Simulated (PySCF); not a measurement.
# C4H8BFS at 3 levels of theory: results, times and hardware

C4H8BFS (SMILES C#C[BH2-][S+](C)CF) has 15 atoms, and is taken here as neutral and with spin multiplicity 1. An NMR calculation at the B3LYP/pcSseg-1 level (166 basis functions) needed 19 s in PySCF, on 1 thread of an Arm Neoverse V2. Every run below took under a minute.

Neighbour distances include: C–S 1.82 to 1.83 Å, B–S 2.02 Å, C–F 1.36 Å, C–C 1.20 Å. NMR calculations, run with PySCF 2.14.0 (with in-house routines). Settings: pcSseg-1 (166 functions); density fitting. Each run used 1 thread of an Arm Neoverse V2.
- B3LYP: 19 s; mean C shielding 103.9 ppm, mean H shielding 28.54 ppm, HOMO–LUMO gap 6.86 eV
- LC-ωPBE (also field gradients): 33 s; mean C shielding 111.1 ppm, mean H shielding 28.55 ppm, HOMO–LUMO gap 12.46 eV
- PBE0 (also field gradients): 21 s; mean C shielding 108.7 ppm, mean H shielding 28.42 ppm, HOMO–LUMO gap 7.34 eV

No ratio to B3LYP is drawn for LC-ωPBE or PBE0, since the runs differ in settings.

Times are wall-clock times, each measured once on a shared host, where other jobs can slow it. Results belong to these settings; their convergence is not shown here.
